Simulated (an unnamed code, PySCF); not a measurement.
# Timings for AlH2Br: PBE, CCSD(T) and more

AlH2Br (SMILES [AlH2][Br]) has 4 atoms, and is taken here as neutral and with spin multiplicity 1. A run at the CCSD(T)/def2-QZVPP level (219 basis functions) finished in 6.5 s in the unnamed code, on one NVIDIA H100 GPU and 2 threads of an AMD EPYC 7R13 (Zen 3).

Neighbour distances: Al–Br 2.26 Å, Al–H 1.58 Å. The geometry need not be a minimum. Single points, computed with the unnamed code.

| Method | Basis | Energy (hartree) | Correlation energy (hartree) | HOMO–LUMO gap (eV) | Wall time | Hardware | Notes |
| --- | --- | --- | --- | --- | --- | --- | --- |
| BLYP-D4 | def2-TZVPP (118 functions) | −2817.87125 | – | – | 0.35 s | 4 threads, Intel Xeon 6975P-C (Granite Rapids) |  |
| PBE-D4 | def2-TZVPP (118 functions) | −2817.31151 | – | – | 0.30 s | 4 threads, Intel Xeon 6975P-C (Granite Rapids) |  |
| B97M-V | def2-TZVPP (118 functions) | −2817.32649 | – | – | 0.95 s | 4 threads, Intel Xeon 6975P-C (Granite Rapids) |  |
| r²SCAN-D4 | def2-TZVPP (118 functions) | −2817.79834 | – | – | 0.65 s | 4 threads, Intel Xeon 6975P-C (Granite Rapids) |  |
| HF | def2-SVPD (81 functions) | −2815.16894 | – | – | 1.9 s | 1 thread, Intel Xeon at 2.5 GHz (Skylake/Cascade Lake) |  |
| B3LYP-D4 | def2-TZVPP (118 functions) | −2817.90128 | – | – | 0.45 s | 4 threads, Intel Xeon 6975P-C (Granite Rapids) |  |
| PBE0-D4 | def2-TZVPP (118 functions) | −2817.42785 | – | 6.53 | 0.45 s | 4 threads, Intel Xeon 6975P-C (Granite Rapids) |  |
| ωB97M-V | def2-TZVPP (118 functions) | −2817.67531 | – | – | 1.1 s | 4 threads, Intel Xeon 6975P-C (Granite Rapids) |  |
| PBE-QIDH | def2-TZVPP (118 functions) | −2817.03071 | – | – | 0.70 s | 4 threads, Intel Xeon 6975P-C (Granite Rapids) | 14 frozen orbitals |
| MP2 | def2-QZVPP (219 functions) | −2816.30210 | −0.68034 | – | 1.8 s | 4 threads, Intel Xeon 6975P-C (Granite Rapids) | 14 frozen orbitals |
| RPA@PBE | def2-TZVPP (118 functions) | −2816.12014 | −0.58424 | – | 0.60 s | 4 threads, Intel Xeon 6975P-C (Granite Rapids) | 14 frozen orbitals |
| CCSD(T) | def2-TZVPP (118 functions) | −2815.95341 | −0.38821 | – | 1.3 s | 4 threads, Intel Xeon 6975P-C (Granite Rapids) | 14 frozen orbitals |
| CCSDT | STO-3G (29 functions) | −2784.94937 | −0.05043 | – | 0.52 s | 1 thread, Arm Neoverse V1 | 14 frozen orbitals |
| CCSDT(Q) | STO-3G (29 functions) | −2784.94937 | −0.05043 | – | 0.58 s | 1 thread, Arm Neoverse V1 | 14 frozen orbitals |
| CCSDTQ | STO-3G (29 functions) | −2784.94937 | −0.05043 | – | 13 s | 1 thread, Arm Neoverse V1 | 14 frozen orbitals |
| full CI | STO-3G (29 functions) | −2784.94937 | – | – | 5.4 s | 1 thread, Arm Neoverse V1 | 14 frozen orbitals |

On like hardware and at like settings, CCSD(T)/def2-TZVPP took about 1.1 times as long as ωB97M-V/def2-TZVPP. No ratio to ωB97M-V/def2-TZVPP is drawn for the other higher levels, because of different hardware or settings or a very short run.

The geometry is the same as above. Single points, run with PySCF 2.14.0. Settings: STO-6G (29 functions). Each run used 1 thread of an Arm Neoverse V1.

| Method | Energy (hartree) | HOMO–LUMO gap (eV) | Dipole (D) | Notes |
| --- | --- | --- | --- | --- |
| PBE | −2803.18327 | 5.68 | 1.98 |  |
| r²SCAN | −2803.84833 | 6.41 | 2.15 |  |
| PBE0 | −2803.42427 | 8.15 | 2.27 |  |
| B2PLYP | −2803.28265 | – | – | 14 frozen orbitals |

Neighbour distances: Al–Br 2.26 Å, Al–H 1.58 Å. Single points, computed with the unnamed code.

| Method | Basis | Energy (hartree) | Correlation energy (hartree) | Wall time | Hardware | Notes |
| --- | --- | --- | --- | --- | --- | --- |
| PBE-D4 | def2-TZVPP (118 functions) | −2817.31151 | – | 0.40 s | 2 threads, Intel Xeon Platinum 8559C (Emerald Rapids) |  |
| CCSD(T) | def2-QZVPP (219 functions) | −2816.31522 | −0.69346 | 6.5 s | 1 × NVIDIA H100 + 2 threads, AMD EPYC 7R13 (Zen 3) | 14 frozen orbitals |

No cost ratio is given, since the runs differ in hardware and settings. A busy host probably lengthened the run of CCSD(T)/def2-QZVPP.

The CCSD(T)/def2-QZVPP run was launched with `dft run in.yaml --threads 2 --pin off --events-out ev --progress --plain --max-ram 22528MiB --backend cuda --devices 0, --max-vram 18GiB`.

Each time is the wall time of a single run on a host shared with other jobs, which makes it rough. Other jobs may have used the GPU too. The times of the unnamed code are those of a development build of December 2026. Unless noted, its times include a search for a lower state from other starts. Results belong to these settings; their convergence is not shown here.
